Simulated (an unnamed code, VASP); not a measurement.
# SnC2N2S2: PBEsol and r²SCAN

The system is a periodic cell of composition SnC2N2S2. A run at the r²SCAN level (14 atoms, 6×5×3 k mesh) needed 2.4 min in the unnamed code, on 1 thread of an Arm Neoverse V2.

Cell: 14 atoms, space group P-1, edges of 4.924, 5.665 and 10.242 Å, angles of 100.6°, 96.9° and 93.3°, 19.85 Å³ per atom. Single point with forces, stress and field gradients, run with VASP 6.6.1. Settings: plane waves to 520 eV with PAW (C, N, S, Sn_d); a 6×5×3 k mesh; no spin polarisation; PBEsol. Result: gap 2.43 eV, pressure −0.6 GPa, largest force 0.578 eV/Å.

The forces show that the atoms are well away from equilibrium.

The cell is the same as above. Single point with forces, stress, populations, fields on a grid and field gradients, run with the unnamed code. Settings: plane waves to 500 eV with PAW; a 6×5×3 k mesh; no spin polarisation. r²SCAN took 2.4 min on 1 thread of an Arm Neoverse V2. Result: gap 2.75 eV, pressure −0.9 GPa, largest force 0.702 eV/Å.

The forces show that the atoms are well away from equilibrium.

The r²SCAN run was launched with `dft run input.yaml --threads 1 --pin off --max-ram 3072MiB --backend cpu --events-out ev --progress --plain --runs-dir out`.

Times are wall-clock times, each measured once on a shared host, where other jobs can slow it. The times of the unnamed code are those of a development build of December 2026. Gaps are read on the k mesh, which can miss the band edges. The results hold for the settings shown, and need not be converged.
